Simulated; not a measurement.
# The cost of calculations on Hf27GaC3H9O54

The system is a slab of composition Hf27GaC3H9O54. A run at the HSE06-D3(BJ) level (94 atoms, 1×1×1 k mesh) needed 34 s, on one NVIDIA H100 GPU and 4 threads of an AMD EPYC 7R13 (Zen 3). Every run below took under a minute.

Cell: 94 atoms, edges of 10.776, 10.776 and 22.832 Å, angles of 90°, 90° and 60°. Single points, run with an electronic-structure code. Settings: a 1×1×1 k mesh; no spin polarisation. Hardware for each run: one NVIDIA H100 GPU and 4 threads of an AMD EPYC 7R13 (Zen 3).

| Method | Basis | Gap (eV) | Largest force (eV/Å) | Wall time | Notes |
| --- | --- | --- | --- | --- | --- |
| PBE | PAW, 420 eV | 2.85 | 0.585 | 5.2 s | also forces |
| r²SCAN | PAW, 500 eV | 3.26 | 0.658 | 8.3 s | also forces |
| HSE06-D3(BJ) | PAW, 420 eV | 4.27 | – | 34 s |  |

No ratio to PBE is drawn for r²SCAN or HSE06-D3(BJ), since the runs differ in settings. From PBE to HSE06-D3(BJ) the gap goes from 2.85 to 4.27 eV. The forces show that the atoms are well away from equilibrium.

Each time is the wall time of a single run on a shared host, where other jobs can slow it. Other jobs may have used the GPU too. The times of the program are those of a development build of December 2026. Gaps lie between the cell's highest filled and lowest empty level on the k mesh. The results hold for the settings shown, and need not be converged.
